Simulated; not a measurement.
SiH3SeO at 6 levels of theory: results, times and hardware

SiH3SeO has 6 atoms, and is taken here with a charge of −1 and with spin multiplicity 1. A run at the CCSD(T)/def2-TZVPPD level (196 basis functions) finished in 73 s, on 2 threads of an Intel Xeon Platinum 8488C (Sapphire Rapids). Every run below took under five minutes.

Neighbour distances: Si–Se 2.18 Å, Se–O 2.31 Å, Se–H 1.50 Å, O–H 0.96 Å. Single points, run with an electronic-structure code. Settings: def2-TZVPPD (196 functions). Hardware for each run: 2 threads of an Intel Xeon Platinum 8488C (Sapphire Rapids).

Method     Energy (hartree)  Correlation energy (hartree)  HOMO–LUMO gap (eV)  Wall time  Notes
PBE-D4     −2767.43402       –                             –                   2.2 s
r²SCAN-D4  −2767.92846       –                             –                   4.0 s
B3LYP-D4   −2768.06995       –                             –                   3.3 s
PBE0-D4    −2767.51501       –                             2.31                2.8 s
ωB97M-V    −2767.80568       –                             –                   8.0 s
CCSD(T)    −2765.98904       −0.74490                      –                   73 s       15 frozen orbitals

With matching settings and hardware, r²SCAN-D4 took about 1.8 times as long as PBE-D4, ωB97M-V about 3.6 times and CCSD(T) about 33 times.

The CCSD(T) run was launched with:
    dft run in.yaml --threads 2 --pin off --events-out ev --progress --plain --max-ram 4352MiB

Each time is the wall time of a single run on a shared host, where other jobs can slow it. The program was a development build of December 2026, and later builds may differ in speed. Unless noted, its times include a search for a lower state from other starts. Results belong to these settings; their convergence is not shown here.
